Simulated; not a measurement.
# TaW3 at 3 levels of theory: results, times and hardware

The system is a crystal of composition TaW3. A run at the r²SCAN level (4 atoms, 14×14×8 k mesh) finished in 4.4 min, on 1 thread of an Intel Xeon at 2.5 GHz (Skylake/Cascade Lake). Every run below took under five minutes.

Cell: 4 atoms, space group P4/mmm, edges of 3.210, 3.210 and 6.434 Å, angles of 90°, 16.58 Å³ per atom. Single points with forces, stress, bands on a path, DOS, Bader charges, populations and fields on a grid, computed with an electronic-structure code. Settings: a 14×14×8 k mesh; no spin polarisation. Each one ran with 1 thread of an Intel Xeon at 2.5 GHz (Skylake/Cascade Lake).

| Method | Basis | Gap (eV) | Pressure (GPa) | Largest force (eV/Å) | Wall time |
| --- | --- | --- | --- | --- | --- |
| LDA | PAW, 420 eV | none | −13.5 | 0.024 | 3.2 min |
| PBE | PAW, 420 eV | none | 0.0 | 0.002 | 4.0 min |
| r²SCAN | PAW, 500 eV | none | −4.1 | 0.081 | 4.4 min |

No ratio to PBE is drawn for r²SCAN, since the runs differ in settings.

The r²SCAN run was launched with `dft run input.yaml --threads 1 --pin off --max-ram 2560MiB --backend cpu --events-out ev --progress --plain --runs-dir out`.

Each time is the wall time of a single run on a host shared with other jobs, which makes it rough. The times of the program are those of a development build of December 2026. The results hold for the settings shown, and need not be converged.
